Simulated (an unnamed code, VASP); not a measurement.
Si at 5 levels of theory: results, times and hardware

The system is a periodic cell of composition Si. A run at the HSE06 level (1 atom, 1×1×1 k mesh) needed 26 min in VASP, with 1 MPI rank on an Intel Xeon.

Cell: 1 atom, edges of 14.000, 14.400 and 14.800 Å, angles of 90°. Single points with populations, computed with VASP 6.6.1. Settings: a 1×1×1 k mesh; spin-polarised; symmetry off.

Method  Basis             Gap (eV)  Net moment (μB)  Wall time  Hardware                                                 Notes
PBE     PAW (Si), 400 eV  none      0.00             3.5 min    1 MPI rank, Intel Xeon Platinum 8481C (Sapphire Rapids)  also fields on a grid
r²SCAN  PAW (Si), 440 eV  none      2.00             21 min     1 MPI rank, Intel Xeon Platinum 8481C (Sapphire Rapids)
HSE06   PAW (Si), 400 eV  1.45      2.00             26 min     1 MPI rank, Intel Xeon                                   also fields on a grid
PBE0    PAW (Si), 400 eV  2.24      2.00             20 min     1 MPI rank, Intel Xeon

No ratio to PBE is drawn for r²SCAN, HSE06 or PBE0, since the runs differ in hardware or settings. HSE06 gives a gap of 1.45 eV where PBE gives none. The times of r²SCAN, HSE06 and PBE0 include a first step with PBE, which took 6.6 min, 3.3 min and 3.0 min.

The cell is the same as above. Single points, computed with the unnamed code. Settings: a 1×1×1 k mesh; spin-polarised; symmetry off.

Method  Basis                      Gap (eV)  Net moment (μB)  Hardware
RPBE    PAW (another set), 420 eV  0.31      2.00             4 threads, Arm Neoverse V1
r²SCAN  PAW (another set), 500 eV  0.81      2.00             4 threads, Intel Xeon Platinum 8259CL (Cascade Lake)
HSE06   PAW (another set), 420 eV  1.44      2.00             4 threads, Arm Neoverse V1

No ratio to RPBE is drawn for r²SCAN or HSE06, because of different hardware or settings or searches for a lower state. The gap is 1.13 eV wider with HSE06 than with RPBE.

Each step of the HSE06 (VASP) run was launched with:
    mpirun -np 1 vasp_gam > vasp.out

Times are wall-clock times, each measured once on a host shared with other jobs, which makes it rough. The unnamed code was a development build of December 2026. Gaps lie between the cell's highest filled and lowest empty level on the k mesh. The results hold for the settings shown, and need not be converged.
